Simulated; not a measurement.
# B23O36 at 3 levels of theory: results, times and hardware

The system is a supercell of composition B23O36 with a charge of −3 per cell. A run at the HSE06 level (59 atoms, 1×1×1 shifted k mesh) needed 8.8 s, on one NVIDIA H100 GPU and 2 threads of an AMD EPYC 7R13 (Zen 3), building on an earlier run.

Cell: 59 atoms, edges of 11.257, 11.257 and 9.429 Å, angles of 131.3°, 131.3° and 84°, 9.29 Å³ per atom. Single points with forces, computed with an electronic-structure code. Settings: a 1×1×1 shifted k mesh; no spin polarisation.
- PBEsol (plane waves to 420 eV with PAW (an earlier set); started from an earlier run): 1.3 s on 8 threads of an Intel Xeon 6975P-C (Granite Rapids); gap 5.72 eV, largest force 0.025 eV/Å
- r²SCAN (plane waves to 500 eV with PAW (an earlier set)): 5.2 s on one NVIDIA H100 GPU and 2 threads of an AMD EPYC 7R13 (Zen 3); gap 6.66 eV, largest force 0.268 eV/Å
- HSE06 (plane waves to 420 eV with PAW (an earlier set); started from an earlier run; also populations and analysis of states): 8.8 s on one NVIDIA H100 GPU and 2 threads of an AMD EPYC 7R13 (Zen 3); gap 7.80 eV, largest force 0.410 eV/Å

No ratio to PBEsol is drawn for r²SCAN or HSE06, since the runs differ in hardware and settings. The gap is 2.08 eV wider with HSE06 than with PBEsol.

Each time is the wall time of a single run on a shared host, where other jobs can slow it. Other jobs may have used the GPU too. The program was a development build of December 2026, and later builds may differ in speed. Gaps lie between the cell's highest filled and lowest empty level on the k mesh. The 1×1×1 mesh is coarse, and a denser one would cost more. Results belong to these settings; their convergence is not shown here.
